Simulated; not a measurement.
Timings for C6H2I2OS: HF and r²SCAN

C6H2I2OS (SMILES Ic1coc2c(I)scc12) has 12 atoms, and is taken here as neutral and with spin multiplicity 1. A run at the r²SCAN-D4/def2-SVP level (178 basis functions) needed 2.2 s, on 8 threads of an Arm Neoverse V2.

Neighbour distances include: C–I 2.08 Å, C–S 1.72 to 1.74 Å, C–O 1.35 to 1.36 Å, C–C 1.35 to 1.43 Å. Single points, computed with an electronic-structure code. Each one ran with 8 threads of an Arm Neoverse V2.

Method     Basis                     Energy (hartree)  HOMO–LUMO gap (eV)  Wall time  Notes
r²SCAN-D4  def2-SVP (178 functions)  −1298.30368       3.45                2.2 s      no search from other starts; core potential
HF         STO-3G (100 functions)    −14393.97051      –                   0.85 s

No cost ratio is given, since the runs differ in settings.

The r²SCAN-D4/def2-SVP run was launched with:
    dft run input.yaml --threads 8 --pin off --max-ram 13920MiB --events-out events.jsonl --progress --plain --runs-dir runs

Times are wall-clock times, each measured once on a shared host, where other jobs can slow it. The times of the program are those of a development build of December 2026. Unless noted, its times include a search for a lower state from other starts. Results belong to these settings; their convergence is not shown here.
